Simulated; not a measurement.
How long does CCSD(T) take for AlHS?

AlHS has 3 atoms, and is taken here as neutral and with spin multiplicity 5, which need not be its ground state. A run at the CCSD(T)/def2-QZVPP level (170 basis functions) finished in 25 s, on 4 threads of an Arm Neoverse N1. Every run below took under a minute.

Neighbour distances: Al–S 2.18 Å, S–H 1.35 Å. Single points, run with an electronic-structure code.

Method     Basis                       Energy (hartree)  Correlation energy (hartree)  Dipole (D)  Wall time  Hardware                                            Notes
PBE        6-31G (28 functions)        −640.61140        –                             –           1.8 s      1 thread, AMD EPYC 7R13 (Zen 3)                     unrestricted
r²SCAN     6-31G (28 functions)        −640.87424        –                             4.22        2.6 s      1 thread, AMD EPYC 7R13 (Zen 3)                     unrestricted; also forces
HF         6-31G (28 functions)        −639.78901        –                             –           0.21 s     1 thread, AMD EPYC 7R13 (Zen 3)                     unrestricted
B3LYP      6-31G (28 functions)        −640.95050        –                             –           0.91 s     1 thread, AMD EPYC 7R13 (Zen 3)                     unrestricted
CAM-B3LYP  6-31G (28 functions)        −640.92042        –                             –           1.1 s      1 thread, AMD EPYC 7R13 (Zen 3)                     unrestricted
PBE0       6-31G (28 functions)        −640.67068        –                             4.34        1.1 s      1 thread, AMD EPYC 7R13 (Zen 3)                     unrestricted; also forces
B2PLYP     6-31G (28 functions)        −640.62373        –                             –           0.79 s     1 thread, AMD EPYC 7R13 (Zen 3)                     10 frozen orbitals; unrestricted
RPA@PBE    6-31G (28 functions)        −639.88699        −0.11448                      –           2.7 s      1 thread, AMD EPYC 7R13 (Zen 3)                     10 frozen orbitals; unrestricted
CCSD(T)    6-31G (28 functions)        −639.84934        −0.06033                      –           1.1 s      1 thread, AMD EPYC 7R13 (Zen 3)                     10 frozen orbitals; unrestricted; also forces
CCSD(T)    def2-QZVPP (170 functions)  −640.14224        −0.23173                      –           25 s       4 threads, Arm Neoverse N1                          10 frozen orbitals; unrestricted
CCSDT(Q)   6-31G (28 functions)        −639.84961        −0.06058                      –           2.7 s      1 thread, AMD EPYC 7R13 (Zen 3)                     10 frozen orbitals; unrestricted
CCSDTQ     6-31G (28 functions)        −639.84961        −0.06059                      –           12 s       1 × NVIDIA H100 + 2 threads, AMD EPYC 7R13 (Zen 3)  10 frozen orbitals; unrestricted
full CI    6-31G (28 functions)        −639.84959        –                             –           3.8 s      1 × NVIDIA H100 + 2 threads, AMD EPYC 7R13 (Zen 3)  10 frozen orbitals; restricted open-shell

No ratio to PBE/6-31G is drawn for the higher levels, because of different hardware or settings or searches for a lower state. CCSDTQ/6-31G lies 0.27 millihartree below CCSD(T)/6-31G.

The CCSD(T)/def2-QZVPP run was launched with:
    dft run in.yaml --threads 4 --pin off --events-out ev --progress --plain --max-ram 9574MiB

Times are wall-clock times, each measured once on a shared host, where other jobs can slow it. Other jobs may have used the GPU too. The times of the program are those of a development build of December 2026. Unless noted, its times include a search for a lower state from other starts. Results belong to these settings; their convergence is not shown here.
